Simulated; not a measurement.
Timings for CH10NPSi3: HF and r²SCAN

CH10NPSi3 (SMILES [SiH3]CN1[SiH2]P[SiH2]1) has 16 atoms, and is taken here as neutral and with spin multiplicity 1. A run at the r²SCAN-D4/def2-SVP level (150 basis functions) took 2.4 s, on 4 threads of an Arm Neoverse V1. Every run below took under ten seconds.

Neighbour distances include: Si–P 2.26 Å, Si–N 1.74 Å, Si–C 1.91 Å, C–N 1.45 Å. Single points, run with an electronic-structure code. Hardware for each run: 4 threads of an Arm Neoverse V1.

Method     Basis                     Energy (hartree)  Wall time  Notes
r²SCAN-D4  def2-SVP (150 functions)  −1308.12003       2.4 s      no search from other starts
HF         STO-3G (56 functions)     −1290.75231       0.24 s

No ratio is drawn from the two times, since the runs differ in settings.

The r²SCAN-D4/def2-SVP run was launched with:
    dft run input.yaml --threads 4 --pin off --max-ram 7830MiB --events-out events.jsonl --progress --plain --runs-dir runs

Each time is the wall time of a single run on a shared host, where other jobs can slow it. The times of the program are those of a development build of December 2026. Unless noted, its times include a search for a lower state from other starts. The results hold for the settings shown, and need not be converged.
